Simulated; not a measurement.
# EuAu2Sn at 2 levels of theory: results, times and hardware

The system is a crystal of composition EuAu2Sn. A relaxation of cell and atoms at the r²SCAN level (4 atoms, 12×12×12 k mesh) needed 4.8 min, on 1 thread of an AMD EPYC 7R43 (Zen 3). Every run below took under five minutes.

Starting cell: 4 atoms, space group Fm-3m, edges of 5.053 Å, angles of 60°, 22.81 Å³ per atom. Relaxations of cell and atoms, computed with an electronic-structure code. Further output: populations. Settings: a 12×12×12 k mesh; spin-polarised.
- PBE (plane waves to 420 eV with PAW): 3.3 min on 1 thread of an Arm Neoverse V1; relaxed volume 23.22 Å³/atom, no gap, net moment 6.84 μB
- r²SCAN (plane waves to 500 eV with PAW): 4.8 min on 1 thread of an AMD EPYC 7R43 (Zen 3); relaxed volume 22.66 Å³/atom, no gap, net moment 6.89 μB

No ratio is drawn from the two times, since the runs differ in hardware and settings.

The r²SCAN run was launched with `dft run input.yaml --threads 1 --pin off --max-ram 2560MiB --backend cpu --events-out ev --progress --plain --runs-dir out`.

Each time is the wall time of a single run on a host shared with other jobs, which makes it rough. The times of the program are those of a development build of December 2026. With spin, its times can include a search for a lower state. Some runs may not have reached the lowest state. Results belong to these settings; their convergence is not shown here.
